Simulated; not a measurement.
# C6H9ClF at 2 levels of theory: results, times and hardware

C6H9ClF (SMILES C[C+]1CC(Cl)CC1F) has 17 atoms, and is taken here with a charge of +1 and with spin multiplicity 1. A run at the r²SCAN-D4/def2-SVP level (161 basis functions) finished in 2.7 s, on 4 threads of an Arm Neoverse V1. Every run below took under ten seconds.

Neighbour distances: C–Cl 1.78 Å, C–F 1.37 Å, C–C 1.43 to 1.56 Å, C–H 1.09 to 1.10 Å. Single points, computed with an electronic-structure code. Each run used 4 threads of an Arm Neoverse V1.

| Method | Basis | Energy (hartree) | Wall time | Notes |
| --- | --- | --- | --- | --- |
| r²SCAN-D4 | def2-SVP (161 functions) | −793.17146 | 2.7 s | no search from other starts |
| HF | STO-3G (53 functions) | −782.06179 | 0.28 s |  |

No ratio is drawn from the two times, since the runs differ in settings.

The r²SCAN-D4/def2-SVP run was launched with `dft run input.yaml --threads 4 --pin off --max-ram 7830MiB --events-out events.jsonl --progress --plain --runs-dir runs`.

Times are wall-clock times, each measured once on a host shared with other jobs, which makes it rough. The program was a development build of December 2026, and later builds may differ in speed. Unless noted, its times include a search for a lower state from other starts. The results hold for the settings shown, and need not be converged.
